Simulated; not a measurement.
# C3H6O at 11 levels of theory: results, times and hardware

C3H6O (SMILES CC=CO) has 10 atoms, and is taken here as neutral and with spin multiplicity 1. A run at the CCSD(T)/def2-TZVPP level (208 basis functions) finished in 48 s, on 2 threads of an Intel Xeon Platinum 8488C (Sapphire Rapids). Every run below took under a minute.

Neighbour distances: C–O 1.36 Å, C–C 1.33 to 1.49 Å, O–H 0.96 Å, C–H 1.09 Å. Single points, run with an electronic-structure code. Each one ran with 2 threads of an Intel Xeon Platinum 8488C (Sapphire Rapids).

| Method | Basis | Energy (hartree) | Correlation energy (hartree) | HOMO–LUMO gap (eV) | Dipole (D) | Wall time | Notes |
| --- | --- | --- | --- | --- | --- | --- | --- |
| BLYP-D4 | def2-TZVPP (208 functions) | −193.14718 | – | 5.16 | – | 1.5 s |  |
| revPBE-D4 | def2-TZVPP (208 functions) | −193.16879 | – | 5.21 | – | 1.5 s |  |
| B97M-V | def2-TZVPP (208 functions) | −193.18631 | – | 5.75 | – | 5.5 s |  |
| r²SCAN-D4 | def2-TZVPP (208 functions) | −193.09653 | – | 5.64 | 1.13 | 2.9 s | also forces |
| BHLYP-D4 | def2-TZVPP (208 functions) | −193.09873 | – | 9.31 | – | 1.9 s |  |
| HSE06-D4 | def2-TZVPP (208 functions) | −192.97419 | – | 6.63 | – | 1.9 s |  |
| PBE0-D4 | def2-TZVPP (208 functions) | −192.98509 | – | 7.41 | – | 1.8 s |  |
| B2PLYP | def2-TZVPP (208 functions) | −193.04686 | – | – | – | 3.7 s | 4 frozen orbitals |
| MP2 | def2-QZVPP (408 functions) | −192.81469 | −0.79290 | – | – | 16 s | 4 frozen orbitals |
| RPA@PBE | def2-TZVPP (208 functions) | −193.17456 | −1.20283 | – | – | 3.7 s | 4 frozen orbitals |
| CCSD(T) | def2-TZVPP (208 functions) | −192.81649 | −0.80373 | – | – | 48 s | 4 frozen orbitals |

With matching settings and hardware, B2PLYP/def2-TZVPP took about 2.4 times as long as BLYP-D4/def2-TZVPP, RPA@PBE/def2-TZVPP about 2.4 times and CCSD(T)/def2-TZVPP about 32 times. No ratio to BLYP-D4/def2-TZVPP is drawn for r²SCAN-D4/def2-TZVPP or MP2/def2-QZVPP, since the runs differ in settings.

The CCSD(T)/def2-TZVPP run was launched with `dft run in.yaml --threads 2 --pin off --events-out ev --progress --plain --max-ram 4352MiB`.

Each time is the wall time of a single run on a host shared with other jobs, which makes it rough. The program was a development build of December 2026, and later builds may differ in speed. Unless noted, its times include a search for a lower state from other starts. Results belong to these settings; their convergence is not shown here.
